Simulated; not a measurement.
# Timings for CH4OSi2: PBE, CCSD(T) and more

CH4OSi2 has 8 atoms, and is taken here as neutral and with spin multiplicity 1. A run at the CCSD(T)/def2-TZVPP level (202 basis functions) took 73 s, on 2 threads of an Arm Neoverse V1. Every run below took under five minutes.

Neighbour distances include: Si–Si 2.35 Å, Si–O 1.69 Å, Si–C 1.92 Å, O–H 0.97 Å. Single points, run with an electronic-structure code. Settings: def2-TZVPP (202 functions). Each run used 2 threads of an Arm Neoverse V1.

| Method | Energy (hartree) | Correlation energy (hartree) | HOMO–LUMO gap (eV) | Wall time | Notes |
| --- | --- | --- | --- | --- | --- |
| PBE-D4 | −694.30512 | – | – | 3.0 s |  |
| r²SCAN-D4 | −694.60402 | – | – | 4.7 s |  |
| B3LYP-D4 | −694.77874 | – | – | 3.5 s |  |
| PBE0-D4 | −694.35448 | – | 2.98 | 3.6 s |  |
| ωB97M-V | −694.64373 | – | – | 12 s |  |
| CCSD(T) | −693.61153 | −0.69686 | – | 73 s | 12 frozen orbitals |

On like hardware and at like settings, r²SCAN-D4 took about 1.6 times as long as PBE-D4, ωB97M-V about 4.0 times and CCSD(T) about 24 times.

The CCSD(T) run was launched with `dft run in.yaml --threads 2 --pin off --events-out ev --progress --plain --max-ram 4352MiB`.

Each time is the wall time of a single run on a shared host, where other jobs can slow it. The times of the program are those of a development build of December 2026. Unless noted, its times include a search for a lower state from other starts. Results belong to these settings; their convergence is not shown here.
